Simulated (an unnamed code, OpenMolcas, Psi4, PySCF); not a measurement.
# BClF2 at 15 levels of theory: results, times and hardware

BClF2 (SMILES FB(F)Cl) has 4 atoms, and is taken here as neutral and with spin multiplicity 3, which need not be its ground state. A run at the CCSD(T)/aug-cc-pVDZ level (96 basis functions) finished in 2.3 min in the unnamed code, on 1 thread of an Arm Neoverse V1.

Neighbour distances: B–Cl 1.74 Å, B–F 1.31 Å. Single points, computed with the unnamed code. Settings: unrestricted. Each one ran with 1 thread of an Arm Neoverse V1.

| Method | Basis | Energy (hartree) | Correlation energy (hartree) | Wall time | Notes |
| --- | --- | --- | --- | --- | --- |
| PBE | aug-cc-pVDZ (96 functions) | −684.23322 | – | 25 s |  |
| SVWN5 | aug-cc-pVDZ (96 functions) | −681.62698 | – | 13 s |  |
| r²SCAN | aug-cc-pVDZ (96 functions) | −684.51261 | – | 53 s |  |
| HF | aug-cc-pVDZ (96 functions) | −682.96635 | – | 20 s |  |
| B3LYP | aug-cc-pVDZ (96 functions) | −684.65175 | – | 38 s |  |
| HSE06 | aug-cc-pVDZ (96 functions) | −684.24459 | – | 32 s |  |
| PBE0 | aug-cc-pVDZ (96 functions) | −684.26114 | – | 28 s |  |
| B2PLYP | aug-cc-pVDZ (96 functions) | −684.32463 | – | 56 s | 8 frozen orbitals |
| MP2 | aug-cc-pVDZ (96 functions) | −683.56716 | −0.60081 | 24 s | 8 frozen orbitals |
| RPA@PBE | aug-cc-pVDZ (96 functions) | −683.86350 | −0.98267 | 40 s | 8 frozen orbitals |
| CCSD(T) | aug-cc-pVDZ (96 functions) | −683.60788 | −0.64153 | 2.3 min | 8 frozen orbitals |
| full CI | STO-3G (24 functions) | −674.95871 | – | 42 s | 8 frozen orbitals |

No ratio to PBE/aug-cc-pVDZ is drawn for the higher levels, because of different settings or searches for a lower state. MP2/aug-cc-pVDZ gives 94 % of the correlation energy of CCSD(T)/aug-cc-pVDZ.

The geometry is the same as above. Single points, run with Psi4 1.11. Settings: aug-cc-pVDZ (96 functions); unrestricted.

| Method | Energy (hartree) | Correlation energy (hartree) | Dipole (D) | Hardware | Notes |
| --- | --- | --- | --- | --- | --- |
| PBE | −684.23322 | – | 2.20 | 1 thread, Intel Xeon Platinum 8488C (Sapphire Rapids) |  |
| r²SCAN | −684.51255 | – | 2.57 | 1 thread, Intel Xeon Platinum 8488C (Sapphire Rapids) |  |
| HF | −682.96395 | – | 4.62 | 1 thread, Intel Xeon Platinum 8259CL (Cascade Lake) | also forces |
| PBE0 | −684.26114 | – | 3.37 | 1 thread, Intel Xeon Platinum 8488C (Sapphire Rapids) |  |
| DSD-PBEP86 | −683.92792 | – | – | 1 thread, Intel Xeon Platinum 8259CL (Cascade Lake) | 8 frozen orbitals; density fitting for correlation |
| MP2 | −683.56716 | −0.60321 | – | 1 thread, Intel Xeon Platinum 8259CL (Cascade Lake) | 8 frozen orbitals |
| MP3 | −683.58275 | −0.61880 | – | 1 thread, Intel Xeon Platinum 8259CL (Cascade Lake) | 8 frozen orbitals |
| CCSD | −683.59225 | −0.62830 | – | 1 thread, Intel Xeon Platinum 8223CL (Skylake/Cascade Lake) | 8 frozen orbitals |

MP2 gives 96 % of the correlation energy of CCSD.

The geometry is the same as above. Single points, run with PySCF 2.14.0. Settings: aug-cc-pVDZ (96 functions); unrestricted. Hardware for each run: 1 thread of an Intel Xeon 6975P-C (Granite Rapids).

| Method | Energy (hartree) | Correlation energy (hartree) | Dipole (D) | Notes |
| --- | --- | --- | --- | --- |
| PBE | −684.23322 | – | 2.20 |  |
| r²SCAN | −684.51261 | – | 2.57 |  |
| PBE0 | −684.26114 | – | 3.37 |  |
| B2PLYP | −684.30828 | – | – | 8 frozen orbitals |
| CCSD(T) | −683.59719 | −0.65135 | – | 8 frozen orbitals |

The geometry is the same as above. Single points, run with OpenMolcas 26.06. Settings: aug-cc-pVDZ (96 functions); unrestricted. Hardware for each run: 1 thread of an Arm Neoverse V2.

| Method | Energy (hartree) | Dipole (D) |
| --- | --- | --- |
| PBE | −684.23322 | 2.20 |
| r²SCAN | −684.51264 | 2.57 |
| HF | −682.96395 | 4.62 |
| PBE0 | −684.26114 | 3.37 |

The CCSD(T)/aug-cc-pVDZ (unnamed code) run was launched with `dft run molecule.yaml --threads 1 --pin off --max-ram 3480MiB --events-out events.jsonl --progress --plain --runs-dir runs`.

Times are wall-clock times, each measured once on a host shared with other jobs, which makes it rough. The unnamed code was a development build of December 2026, and later builds may differ in speed. Unless noted, its times include a search for a lower state from other starts. Results belong to these settings; their convergence is not shown here.
